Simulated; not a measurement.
# Timings for CH3AlGa: r²SCAN, CCSD(T) and more

CH3AlGa (SMILES [AlH][CH2][Ga]) has 6 atoms, and is taken here as neutral and with spin multiplicity 2. A run at the CCSD(T)/def2-SVP level (79 basis functions) finished in 16 s, on 1 thread of an Intel Xeon Platinum 8259CL (Cascade Lake). Every run below took under a minute.

Neighbour distances: Ga–C 2.06 Å, Al–C 1.95 Å, Al–H 1.62 Å, C–H 1.11 Å. Single points, run with an electronic-structure code. Settings: unrestricted. Hardware for each run: 1 thread of an Intel Xeon Platinum 8259CL (Cascade Lake).
- PBE0 (def2-TZVPD, 161 functions; also forces): 15 s; energy −2206.73462 hartree, dipole 1.11 D
- MP2 (def2-TZVPP, 163 functions; 15 frozen orbitals): 17 s; energy −2205.18910 hartree, correlation energy −0.43568 hartree
- CCSD(T) (def2-SVP, 79 functions; 15 frozen orbitals): 16 s; energy −2204.79500 hartree, correlation energy −0.41881 hartree

No ratio to PBE0/def2-TZVPD is drawn for MP2/def2-TZVPP or CCSD(T)/def2-SVP, since the runs differ in settings.

Another geometry was used too. Neighbour distances: Ga–C 2.15 Å, Al–C 2.00 Å, Al–H 1.62 Å, C–H 1.12 Å. Single point, run with an electronic-structure code. Settings: def2-SVP (79 functions); unrestricted; no search from other starts. r²SCAN-D4 took 4.5 s on 1 thread of an Intel Xeon Platinum 8259CL (Cascade Lake). Result: energy −2206.70473 hartree.

The CCSD(T)/def2-SVP run was launched with `dft run input.yaml --threads 1 --pin off --max-ram 2610MiB --events-out events.jsonl --progress --plain --runs-dir runs`.

Each time is the wall time of a single run on a shared host, where other jobs can slow it. The program was a development build of December 2026, and later builds may differ in speed. Unless noted, its times include a search for a lower state from other starts. Results belong to these settings; their convergence is not shown here.
